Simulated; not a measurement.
# What PBE and CCSD(T) cost for CH2AlNaS

CH2AlNaS has 6 atoms, and is taken here as neutral and with spin multiplicity 1. A run at the CCSD(T)/def2-TZVPP level (175 basis functions) took 54 s, on 2 threads of an Arm Neoverse V2. Every run below took under a minute.

Neighbour distances include: Na–S 2.83 Å, Na–Al 2.89 Å, C–S 1.66 Å, Al–C 1.81 Å. Single points, computed with an electronic-structure code. Settings: def2-TZVPP (175 functions). Each run used 2 threads of an Arm Neoverse V2.
- PBE-D4: 2.7 s; energy −841.70762 hartree
- r²SCAN-D4: 6.5 s; energy −842.06792 hartree
- B3LYP-D4: 3.4 s; energy −842.23249 hartree
- PBE0-D4: 3.4 s; energy −841.76898 hartree, HOMO–LUMO gap 2.89 eV
- ωB97M-V: 14 s; energy −842.09075 hartree
- CCSD(T) (12 frozen orbitals): 54 s; energy −840.92045 hartree, correlation energy −0.66032 hartree

On like hardware and at like settings, r²SCAN-D4 took about 2.4 times as long as PBE-D4, ωB97M-V about 5.1 times and CCSD(T) about 20 times.

The CCSD(T) run was launched with `dft run in.yaml --threads 2 --pin off --events-out ev --progress --plain --max-ram 4352MiB`.

Each time is the wall time of a single run on a shared host, where other jobs can slow it. The times of the program are those of a development build of December 2026. Unless noted, its times include a search for a lower state from other starts. The results hold for the settings shown, and need not be converged.
